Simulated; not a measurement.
# The cost of calculations on C5H8BrCl

C5H8BrCl (SMILES ClC1CCC(Br)C1) has 15 atoms, and is taken here as neutral and with spin multiplicity 1. A run at the CCSD(T)/def2-SVP level (160 basis functions) finished in 1.8 min, on 2 threads of an Arm Neoverse V2. Every run below took under five minutes.

Neighbour distances: C–Br 1.97 Å, C–Cl 1.83 Å, C–C 1.53 to 1.55 Å, C–H 1.11 Å. Single points, computed with an electronic-structure code. Each run used 2 threads of an Arm Neoverse V2.

| Method | Basis | Energy (hartree) | Correlation energy (hartree) | Wall time | Notes |
| --- | --- | --- | --- | --- | --- |
| MP2 | def2-TZVPP (357 functions) | −3227.31585 | −1.31824 | 24 s | 19 frozen orbitals |
| CCSD(T) | def2-SVP (160 functions) | −3226.47737 | −1.16440 | 1.8 min | 19 frozen orbitals |

No cost ratio is given, since the runs differ in settings.

Another geometry was used too. Neighbour distances: C–Br 1.97 Å, C–Cl 1.79 Å, C–C 1.52 to 1.54 Å, C–H 1.09 Å. Single point, computed with an electronic-structure code. Settings: def2-SVP (160 functions); no search from other starts. r²SCAN-D4 took 4.5 s on 2 threads of an Arm Neoverse V2. Result: energy −3228.95942 hartree, HOMO–LUMO gap 5.77 eV.

The CCSD(T)/def2-SVP run was launched with `dft run input.yaml --threads 2 --pin off --max-ram 5220MiB --events-out events.jsonl --progress --plain --runs-dir runs`.

Each time is the wall time of a single run on a shared host, where other jobs can slow it. The program was a development build of December 2026, and later builds may differ in speed. Unless noted, its times include a search for a lower state from other starts. The results hold for the settings shown, and need not be converged.
